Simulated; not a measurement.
# Timings for C5H9NS: HF and r²SCAN

C5H9NS (SMILES SC1C=NCCC1) has 16 atoms, and is taken here as neutral and with spin multiplicity 1. A run at the r²SCAN-D4/def2-SVP level (147 basis functions) finished in 1.9 s, on 4 threads of an Arm Neoverse V2. Every run below took under ten seconds.

Neighbour distances include: C–S 1.84 Å, C–N 1.25 to 1.44 Å, C–C 1.50 to 1.53 Å, S–H 1.33 Å. Single points, computed with an electronic-structure code. Each run used 4 threads of an Arm Neoverse V2.

| Method | Basis | Energy (hartree) | Wall time | Notes |
| --- | --- | --- | --- | --- |
| r²SCAN-D4 | def2-SVP (147 functions) | −648.38764 | 1.9 s | no search from other starts |
| HF | STO-3G (48 functions) | −639.17488 | 0.18 s |  |

No cost ratio is given, since the runs differ in settings.

The r²SCAN-D4/def2-SVP run was launched with `dft run input.yaml --threads 4 --pin off --max-ram 7830MiB --events-out events.jsonl --progress --plain --runs-dir runs`.

Each time is the wall time of a single run on a host shared with other jobs, which makes it rough. The program was a development build of December 2026, and later builds may differ in speed. Unless noted, its times include a search for a lower state from other starts. Results belong to these settings; their convergence is not shown here.
